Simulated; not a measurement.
# Timings for C3H9AlOSi: r²SCAN, CCSD(T) and more

C3H9AlOSi has 15 atoms, and is taken here as neutral and with spin multiplicity 1. A run at the CCSD(T)/def2-SVP level (137 basis functions) took 11 s, on 2 threads of an Intel Xeon 6975P-C (Granite Rapids). Every run below took under a minute.

Neighbour distances include: Al–O 1.72 Å, Si–C 1.88 Å, Al–C 1.94 Å, C–O 1.34 Å. Single points, run with an electronic-structure code. Hardware for each run: 2 threads of an Intel Xeon 6975P-C (Granite Rapids).

| Method | Basis | Energy (hartree) | Correlation energy (hartree) | Wall time | Notes |
| --- | --- | --- | --- | --- | --- |
| MP2 | def2-TZVPP (334 functions) | −725.62500 | −0.93940 | 8.7 s | 14 frozen orbitals |
| CCSD(T) | def2-SVP (137 functions) | −725.12541 | −0.85071 | 11 s | 14 frozen orbitals |

No ratio is drawn from the two times, since the runs differ in settings.

Another geometry was used too. Neighbour distances include: Al–O 1.66 Å, Si–C 1.90 Å, Al–C 1.99 Å, C–O 1.35 Å. Single point, computed with an electronic-structure code. Settings: def2-SVP (137 functions); no search from other starts. r²SCAN-D4 took 1.5 s on 2 threads of an Intel Xeon 6975P-C (Granite Rapids). Result: energy −726.41599 hartree, HOMO–LUMO gap 4.55 eV.

The CCSD(T)/def2-SVP run was launched with `dft run input.yaml --threads 2 --pin off --max-ram 5220MiB --events-out events.jsonl --progress --plain --runs-dir runs`.

Times are wall-clock times, each measured once on a host shared with other jobs, which makes it rough. The program was a development build of December 2026, and later builds may differ in speed. Unless noted, its times include a search for a lower state from other starts. The results hold for the settings shown, and need not be converged.
